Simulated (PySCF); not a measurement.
# C6H11O2: results and run times by method

C6H11O2 (SMILES CCC(C)(C)C(=O)[O-]) has 19 atoms, and is taken here with a charge of −1 and with spin multiplicity 1. An NMR calculation at the PBE0/3-21G level (94 basis functions) took 9.9 s in PySCF, on 1 thread of an Arm Neoverse V1. Every run below took under a minute.

Neighbour distances: C–O 1.24 Å, C–C 1.52 to 1.61 Å, C–H 1.09 to 1.10 Å. NMR calculations, run with PySCF 2.14.0 (with in-house routines). Settings: density fitting. Each run used 1 thread of an Arm Neoverse V1.

| Method | Basis | Mean C shielding (ppm) | Mean H shielding (ppm) | HOMO–LUMO gap (eV) | Wall time | Notes |
| --- | --- | --- | --- | --- | --- | --- |
| KT3 | pcSseg-1 (191 functions) | 131.1 | 30.67 | 4.02 | 53 s | also field gradients and a triplet excitation |
| B97-2 | cc-pVDZ (167 functions) | 144.1 | 30.86 | 6.27 | 24 s |  |
| PBE0 | 3-21G (94 functions) | 159.9 | 32.10 | 7.50 | 9.9 s |  |

No ratio to KT3/pcSseg-1 is drawn for B97-2/cc-pVDZ or PBE0/3-21G, since the runs differ in settings.

Each time is the wall time of a single run on a shared host, where other jobs can slow it. The results hold for the settings shown, and need not be converged.
